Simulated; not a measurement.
# CH2AsN: results and run times by method

CH2AsN has 5 atoms, and is taken here with a charge of +1 and with spin multiplicity 2. A run at the CCSD(T)/def2-TZVPP level (138 basis functions) needed 51 s, on 2 threads of an Intel Xeon at 2.6 GHz. Every run below took under a minute.

Neighbour distances include: As–N 2.01 Å, C–As 1.93 Å, C–N 1.23 Å, As–H 1.53 Å. Single points, run with an electronic-structure code. Settings: unrestricted. Each one ran with 2 threads of an Intel Xeon at 2.6 GHz.

| Method | Basis | Energy (hartree) | Correlation energy (hartree) | Wall time | Notes |
| --- | --- | --- | --- | --- | --- |
| PBE-D4 | def2-TZVPP (138 functions) | −2329.11970 | – | 2.5 s |  |
| r²SCAN-D4 | def2-TZVPP (138 functions) | −2329.49767 | – | 5.5 s |  |
| B3LYP-D4 | def2-TZVPP (138 functions) | −2329.60648 | – | 3.6 s |  |
| PBE0-D4 | def2-TZVPP (138 functions) | −2329.17789 | – | 3.7 s |  |
| ωB97M-V | def2-TZVPP (138 functions) | −2329.40305 | – | 9.5 s |  |
| B2PLYP | def2-TZVPP (138 functions) | −2329.11394 | – | 11 s | 11 frozen orbitals |
| MP2 | def2-QZVPP (263 functions) | −2328.25251 | −0.86314 | 31 s | 11 frozen orbitals |
| CCSD(T) | def2-TZVPP (138 functions) | −2327.95605 | −0.61627 | 51 s | 11 frozen orbitals |

No ratio to PBE-D4/def2-TZVPP is drawn for the higher levels, because of different settings or searches for a lower state.

The CCSD(T)/def2-TZVPP run was launched with `dft run in.yaml --threads 2 --pin off --events-out ev --progress --plain --max-ram 4352MiB`.

Each time is the wall time of a single run on a host shared with other jobs, which makes it rough. The program was a development build of December 2026, and later builds may differ in speed. Unless noted, its times include a search for a lower state from other starts. Results belong to these settings; their convergence is not shown here.
